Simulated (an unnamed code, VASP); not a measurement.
# How long does r²SCAN take for MgHg4Te5?

The system is a crystal of composition MgHg4Te5. A relaxation of cell and atoms at the r²SCAN+rVV10 level (10 atoms, 6×6×6 k mesh) took 5.5 min in the unnamed code, on 4 threads of an Intel Xeon at 2.5 GHz (Skylake/Cascade Lake).

Starting cell: 10 atoms, space group I4/m, edges of 7.376 Å, angles of 99.3°, 99.3° and 132.6°, 27.04 Å³ per atom. Relaxation of cell and atoms, run with the unnamed code. Settings: plane waves to 500 eV with PAW; a 6×6×6 k mesh; no spin polarisation. r²SCAN+rVV10 took 5.5 min on 4 threads of an Intel Xeon at 2.5 GHz (Skylake/Cascade Lake). Result: relaxed volume 27.57 Å³/atom, no gap.

The cell is the same as at the start above. Single point with forces and stress, run with VASP 6.6.1. Settings: plane waves to 600 eV with PAW (Hg, Mg, Te); a 4×4×4 k mesh; no spin polarisation; PBEsol. Result: no gap, pressure 0.2 GPa, largest force 0.012 eV/Å.

A busy host probably lengthened the run of PBEsol.

The r²SCAN+rVV10 run was launched with `dft run input.yaml --threads 4 --pin off --max-ram 4608MiB --backend cpu --events-out ev --progress --plain --runs-dir out`.

Each time is the wall time of a single run on a shared host, where other jobs can slow it. The unnamed code was a development build of December 2026, and later builds may differ in speed. Results belong to these settings; their convergence is not shown here.
